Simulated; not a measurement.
# What PBE and PBE0 cost for C16H18CrF12N2O4

C16H18CrF12N2O4 has 53 atoms, and is taken here as neutral and with spin multiplicity 5, which need not be its ground state. A run at the PBE0-D4/def2-SVP level (597 basis functions) finished in 15 s, on one NVIDIA H100 GPU and 2 threads of an AMD EPYC 7R13 (Zen 3), building on an earlier run. Every run below took under five minutes.

Neighbour distances include: Cr–O 1.94 to 1.96 Å, Cr–N 2.15 to 2.17 Å, C–F 1.34 to 1.35 Å, C–O 1.28 to 1.30 Å. Single points, run with an electronic-structure code. Settings: unrestricted. Each one ran with one NVIDIA H100 GPU and 2 threads of an AMD EPYC 7R13 (Zen 3).

| Method | Basis | Energy (hartree) | Dipole (D) | Wall time | Notes |
| --- | --- | --- | --- | --- | --- |
| BLYP-D4 | def2-SVP (597 functions) | −3271.62604 | – | 9.6 s | no search from other starts; density fitting; started from an earlier run |
| PBE-D4 | def2-SVP (597 functions) | −3269.43473 | – | 25 s | density fitting; started from an earlier run |
| r²SCAN-D4 | def2-SVP (597 functions) | −3270.88198 | – | 10 s | no search from other starts; density fitting; started from an earlier run |
| HF | def2-SVP (597 functions) | −3259.56272 | – | 12 s | no search from other starts; density fitting; started from an earlier run |
| PBE0-D4 | def2-SVP (597 functions) | −3269.47072 | 8.83 | 15 s | no search from other starts; density fitting; started from an earlier run; also forces |
| r²SCANh-D4 | def2-SVP (597 functions) | −3270.73984 | – | 19 s | no search from other starts; density fitting; started from an earlier run |
| ωB97M-V | 6-31G (369 functions) | −3272.33500 | 10.30 | 62 s | also forces |

No ratio to PBE-D4/def2-SVP is drawn for the higher levels, since the runs differ in settings. ⟨S²⟩ of the unrestricted determinant reaches 6.21, against 6.00 for a pure spin state.

Another geometry was used too. Neighbour distances include: Cr–O 1.82 to 2.19 Å, Cr–N 1.80 to 2.09 Å, C–F 0.90 to 1.59 Å, C–O 1.18 to 1.26 Å. No bond of normal length joins C16H18CrF11N2O4 and F, which come within 1.78 Å. The geometry need not be a minimum. Single point with forces, computed with an electronic-structure code. Settings: STO-3G (206 functions); unrestricted. MP2 (43 frozen orbitals) took 89 s on one NVIDIA H100 GPU and 2 threads of an AMD EPYC 7R13 (Zen 3). Result: energy −3219.72348 hartree, correlation energy −1.34908 hartree.

⟨S²⟩ of the unrestricted determinant reaches 7.68, against 6.00 for a pure spin state.

The PBE0-D4/def2-SVP run was launched with `dft run in.yaml --threads 2 --pin off --events-out ev --progress --plain --max-ram 22528MiB --backend cuda --devices 0, --max-vram 18GiB`.

Each time is the wall time of a single run on a host shared with other jobs, which makes it rough. Other jobs may have used the GPU too. The program was a development build of December 2026, and later builds may differ in speed. Unless noted, its times include a search for a lower state from other starts. The results hold for the settings shown, and need not be converged.
